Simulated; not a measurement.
# AlAsH3Cl3 at 2 levels of theory: results, times and hardware

AlAsH3Cl3 has 8 atoms, and is taken here with a charge of −1 and with spin multiplicity 2. A run at the PBE0/pcseg-2 level (221 basis functions) finished in 1.8 min, on 4 threads of an Arm Neoverse V1.

Neighbour distances: Al–As 2.58 Å, Al–Cl 2.10 Å, As–H 1.50 Å. Single points, computed with an electronic-structure code. Settings: unrestricted. Each run used 4 threads of an Arm Neoverse V1.
- PBE0 (pcseg-2, 221 functions): 1.8 min; energy −3860.16739 hartree
- ωB97 (def2-SVPD, 167 functions; density fitting; also forces): 46 s; energy −3860.28297 hartree

No ratio is drawn from the two times, since the runs differ in settings.

The PBE0/pcseg-2 run was launched with `dft run in.yaml --threads 4 --pin off --events-out ev --progress --plain --max-ram 10444MiB`.

Each time is the wall time of a single run on a host shared with other jobs, which makes it rough. The program was a development build of December 2026, and later builds may differ in speed. Unless noted, its times include a search for a lower state from other starts. The results hold for the settings shown, and need not be converged.
